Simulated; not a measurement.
Timings for CH4BFN: HF and r²SCAN

CH4BFN (SMILES FB1C[NH2+]1) has 8 atoms, and is taken here with a charge of +1 and with spin multiplicity 1. A run at the r²SCAN-D4/def2-SVP level (76 basis functions) needed 0.80 s, on 1 thread of an Intel Xeon 6975P-C (Granite Rapids). Every run below took under ten seconds.

Neighbour distances include: B–F 1.27 Å, C–N 1.51 Å, B–N 1.51 Å, B–C 1.50 Å. Single points, run with an electronic-structure code. Each run used 1 thread of an Intel Xeon 6975P-C (Granite Rapids).

Method     Basis                    Energy (hartree)  HOMO–LUMO gap (eV)  Wall time  Notes
r²SCAN-D4  def2-SVP (76 functions)  −219.43158        6.65                0.80 s     no search from other starts
HF         STO-3G (24 functions)    −215.74269        –                   0.10 s

No cost ratio is given, since the runs differ in settings.

The r²SCAN-D4/def2-SVP run was launched with:
    dft run input.yaml --threads 1 --pin off --max-ram 2610MiB --events-out events.jsonl --progress --plain --runs-dir runs

Each time is the wall time of a single run on a shared host, where other jobs can slow it. The times of the program are those of a development build of December 2026. Unless noted, its times include a search for a lower state from other starts. Results belong to these settings; their convergence is not shown here.
